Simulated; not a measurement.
# The cost of calculations on CH8NOScSi

CH8NOScSi (SMILES [CH3][Sc]([NH2])[O][SiH3]) has 13 atoms, and is taken here as neutral and with spin multiplicity 1. A run at the CCSD(T)/def2-TZVPP level (311 basis functions) took 7.5 s, on one NVIDIA H100 GPU and 2 threads of an AMD EPYC 7R13 (Zen 3).

Neighbour distances include: Sc–O 1.90 Å, Sc–N 1.98 Å, Sc–C 2.20 Å, Si–O 1.63 Å. Single points, computed with an electronic-structure code. Each one ran with one NVIDIA H100 GPU and 2 threads of an AMD EPYC 7R13 (Zen 3).

| Method | Basis | Energy (hartree) | Correlation energy (hartree) | HOMO–LUMO gap (eV) | Dipole (D) | Wall time | Notes |
| --- | --- | --- | --- | --- | --- | --- | --- |
| BLYP-D4 | def2-TZVPP (311 functions) | −1223.29351 | – | 2.83 | – | 6.0 s |  |
| revPBE-D4 | def2-TZVPP (311 functions) | −1223.12109 | – | 3.07 | – | 6.0 s |  |
| B97M-V | def2-TZVPP (311 functions) | −1223.01702 | – | 3.43 | – | 6.0 s |  |
| r²SCAN-D4 | def2-TZVPP (311 functions) | −1223.16540 | – | 3.58 | 1.73 | 6.0 s | also forces |
| HSE06-D4 | def2-TZVPP (311 functions) | −1222.78355 | – | 4.47 | – | 5.0 s |  |
| PBE0-D4 | def2-TZVPP (311 functions) | −1222.80830 | – | 5.25 | – | 5.0 s |  |
| ωB97X-V | def2-TZVPP (311 functions) | −1223.10604 | – | 9.55 | – | 6.0 s |  |
| PBE-QIDH | def2-TZVPP (311 functions) | −1222.58752 | – | – | – | 5.0 s | 13 frozen orbitals |
| MP2 | pcseg-2 (292 functions) | −1221.83924 | −1.07775 | – | – | 3.7 s | 13 frozen orbitals |
| RPA@PBE | def2-TZVPP (311 functions) | −1222.43386 | −1.75454 | – | – | 6.0 s | 13 frozen orbitals |
| CCSD(T) | def2-TZVPP (311 functions) | −1221.93165 | −1.15713 | – | – | 7.5 s | 13 frozen orbitals |

No ratio to BLYP-D4/def2-TZVPP is drawn for the higher levels, because of different settings or a GPU on a shared host.

The CCSD(T)/def2-TZVPP run was launched with `dft run in.yaml --threads 2 --pin off --events-out ev --progress --plain --max-ram 32768MiB --backend cuda --devices 0, --max-vram 18GiB`.

Times are wall-clock times, each measured once on a shared host, where other jobs can slow it. Other jobs may have used the GPU too. The times of the program are those of a development build of December 2026. Unless noted, its times include a search for a lower state from other starts. The results hold for the settings shown, and need not be converged.
